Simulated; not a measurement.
C2H8B2Si at 2 levels of theory: results, times and hardware

C2H8B2Si (SMILES BB1C[SiH]1C) has 13 atoms, and is taken here as neutral and with spin multiplicity 1. A geometry optimisation at the r²SCANh-D4/STO-3G level (37 basis functions) needed 87 s, on 1 thread of an Intel Xeon at 2.7 GHz.

Neighbour distances at the start include: Si–C 1.84 to 1.90 Å, B–Si 2.04 Å, B–C 1.59 Å, B–B 1.63 Å. Geometry optimisations, run with an electronic-structure code.

Method      Basis                     Energy (hartree)  Dipole (D)  Wall time  Hardware                         Notes
PBE-D4      def2-SVP (114 functions)  −419.63204        2.99        30 s       4 threads, Arm Neoverse V1
r²SCANh-D4  STO-3G (37 functions)     −415.12203        1.98        87 s       1 thread, Intel Xeon at 2.7 GHz  no search from other starts

No ratio is drawn from the two times, since the runs differ in hardware and settings.

The r²SCANh-D4/STO-3G run was launched with:
    dft run input.yaml --threads 1 --pin off --max-ram 2048MiB --backend cpu --events-out ev --progress --plain --runs-dir out

Times are wall-clock times, each measured once on a shared host, where other jobs can slow it. The times of the program are those of a development build of December 2026. Unless noted, its times include a search for a lower state from other starts. Results belong to these settings; their convergence is not shown here.
